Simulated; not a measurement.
# In27P26S: results and run times by method

The system is a supercell of composition In27P26S with a charge of +1 per cell. A run at the HSE06 level (54 atoms, 1×1×1 shifted k mesh) needed 27 s, on one NVIDIA H100 GPU and 2 threads of an AMD EPYC 7R13 (Zen 3), building on an earlier run.

Cell: 54 atoms, edges of 12.533 Å, angles of 60°, 25.78 Å³ per atom. Single points with forces, run with an electronic-structure code. Settings: no spin polarisation. Hardware for each run: one NVIDIA H100 GPU and 2 threads of an AMD EPYC 7R13 (Zen 3).
- PBE (plane waves to 420 eV with PAW (an earlier set); 2×2×2 shifted mesh; started from an earlier run; also populations and analysis of states): 23 s; gap 1.24 eV, largest force 0.016 eV/Å
- r²SCAN (plane waves to 500 eV with PAW (an earlier set); 2×2×2 shifted mesh): 7.5 s; gap 1.59 eV, largest force 0.026 eV/Å
- HSE06 (plane waves to 420 eV with PAW (an earlier set); 1×1×1 shifted mesh; started from an earlier run; also populations and analysis of states): 27 s; largest force 0.120 eV/Å

No ratio to PBE is drawn for r²SCAN or HSE06, since the runs differ in settings. At one k point in this cell, the results of HSE06 may be off.

Each time is the wall time of a single run on a shared host, where other jobs can slow it. Other jobs may have used the GPU too. The program was a development build of December 2026, and later builds may differ in speed. Gaps lie between the cell's highest filled and lowest empty level on the k mesh. The results hold for the settings shown, and need not be converged.
